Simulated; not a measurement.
# How long does PBE0 take for Al4H7?

Al4H7 has 11 atoms, and is taken here as neutral and with spin multiplicity 2. A run at the PBE0-D4/def2-TZVPD level (235 basis functions) finished in 17 s, on 4 threads of an Arm Neoverse N1, building on an earlier run.

Neighbour distances: Al–Al 2.47 to 2.64 Å, Al–H 1.62 to 1.89 Å. Single points, computed with an electronic-structure code. Settings: def2-TZVPD (235 functions); unrestricted; no search from other starts; started from an earlier run. Each run used 4 threads of an Arm Neoverse N1.

| Method | Energy (hartree) | Wall time |
| --- | --- | --- |
| PBE-D4 | −973.27630 | 9.5 s |
| r²SCAN-D4 | −973.71252 | 25 s |
| PBE0-D4 | −973.36757 | 17 s |

No ratio to PBE-D4 is drawn for r²SCAN-D4 or PBE0-D4, because of a start from an earlier run.

The PBE0-D4 run was launched with `dft run in.yaml --threads 4 --pin off --events-out ev --progress --plain --max-ram 3916MiB`.

Each time is the wall time of a single run on a host shared with other jobs, which makes it rough. The times of the program are those of a development build of December 2026. Results belong to these settings; their convergence is not shown here.
